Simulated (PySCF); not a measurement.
What PBE and CCSD(T) cost for TaH2OCl5

TaH2OCl5 has 9 atoms, and is taken here as neutral and with spin multiplicity 1. A run at the CCSD(T)/def2-SVP level (146 basis functions) finished in 9.3 min in PySCF, on 2 threads of an Intel Xeon Platinum 8259CL (Cascade Lake).

Neighbour distances include: Ta–Cl 2.26 to 2.76 Å, Ta–O 2.02 Å, Ta–H 2.41 Å, Cl–H 1.42 Å. The geometry comes from a search for a transition state. Single points, run with PySCF 2.14.0. Settings: density fitting; core potential. Hardware for each run: 2 threads of an Intel Xeon Platinum 8259CL (Cascade Lake).

Method     Basis                       Energy (hartree)  Correlation energy (hartree)  HOMO–LUMO gap (eV)  Dipole (D)  Wall time  Notes
PBE-D4     def2-TZVPP (325 functions)  −2433.90411       –                             3.52                1.78        56 s
SVWN5      def2-TZVPP (325 functions)  −2426.85280       –                             3.45                1.80        42 s
r²SCAN-D4  def2-TZVPP (325 functions)  −2434.73050       –                             3.89                1.87        81 s
B3LYP-D4   def2-TZVPP (325 functions)  −2434.97481       –                             5.08                1.79        38 s
PBE0-D4    def2-TZVPP (325 functions)  −2434.02999       –                             5.54                1.83        35 s
ωB97M-V    def2-TZVPP (325 functions)  −2434.64303       –                             9.72                1.83        3.8 min
PBE-QIDH   def2-TZVPP (325 functions)  −2433.50772       –                             –                   –           56 s       26 frozen orbitals
MP2        def2-TZVPP (325 functions)  −2431.94322       −1.64692                      –                   –           18 s       26 frozen orbitals
CCSD(T)    def2-SVP (146 functions)    −2430.65084       −1.26534                      –                   –           9.3 min    26 frozen orbitals

On like hardware and at like settings, ωB97M-V/def2-TZVPP took about 4.1 times as long as PBE-D4/def2-TZVPP, PBE-QIDH/def2-TZVPP about as long and MP2/def2-TZVPP about 0.32 times. A ratio under one can come from fewer iterations or a quieter host. No ratio to PBE-D4/def2-TZVPP is drawn for CCSD(T)/def2-SVP, since the runs differ in settings.

The CCSD(T)/def2-SVP run was launched with:
    python input.py

Each time is the wall time of a single run on a host shared with other jobs, which makes it rough. Results belong to these settings; their convergence is not shown here.
